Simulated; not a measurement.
# How long does r²SCAN take for Lu3Si2N3?

The system is a crystal of composition Lu3Si2N3. A run at the r²SCAN level (8 atoms, 10×10×4 k mesh) finished in 40 s, on 1 thread of an Intel Xeon 6975P-C (Granite Rapids).

Cell: 8 atoms, space group P4/mmm, edges of 3.348, 3.348 and 10.616 Å, angles of 90°, 14.87 Å³ per atom. Single points with forces and stress, run with an electronic-structure code. Settings: a 10×10×4 k mesh; no spin polarisation. Each one ran with 1 thread of an Intel Xeon 6975P-C (Granite Rapids).
- PBE (plane waves to 420 eV with PAW; also bands on a path, DOS, Bader charges, populations and fields on a grid): 81 s; no gap, pressure 0.0 GPa, largest force 0.002 eV/Å
- r²SCAN (plane waves to 500 eV with PAW): 40 s; no gap, pressure −2.2 GPa, largest force 0.148 eV/Å

No cost ratio is given, since the runs differ in settings.

The r²SCAN run was launched with `dft run input.yaml --threads 1 --pin off --max-ram 2560MiB --backend cpu --events-out ev --progress --plain --runs-dir out`.

Times are wall-clock times, each measured once on a shared host, where other jobs can slow it. The program was a development build of December 2026, and later builds may differ in speed. Results belong to these settings; their convergence is not shown here.
